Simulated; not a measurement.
# The cost of calculations on KO2

The system is a crystal of composition KO2. A relaxation of cell and atoms at the r²SCAN level (3 atoms, 16×16×16 k mesh) needed 4.9 min, on 1 thread of an Arm Neoverse V2. Every run below took under ten minutes.

Starting cell: 3 atoms, space group I4/mmm, edges of 4.290 Å, angles of 126.6°, 126.6° and 78.9°, 16.41 Å³ per atom. Relaxations of cell and atoms, run with an electronic-structure code. Further output: populations. Settings: a 16×16×16 k mesh; spin-polarised.

| Method | Basis | Relaxed volume (Å³/atom) | Gap (eV) | Net moment (μB) | Wall time | Hardware |
| --- | --- | --- | --- | --- | --- | --- |
| PBE | PAW, 420 eV | 17.70 | none | 1.00 | 4.8 min | 1 thread, Arm Neoverse V1 |
| r²SCAN | PAW, 500 eV | 16.49 | none | 1.00 | 4.9 min | 1 thread, Arm Neoverse V2 |

No cost ratio is given, since the runs differ in hardware and settings.

The r²SCAN run was launched with `dft run input.yaml --threads 1 --pin off --max-ram 2560MiB --backend cpu --events-out ev --progress --plain --runs-dir out`.

Each time is the wall time of a single run on a host shared with other jobs, which makes it rough. The times of the program are those of a development build of December 2026. With spin, its times can include a search for a lower state. Some runs may not have reached the lowest state. Results belong to these settings; their convergence is not shown here.
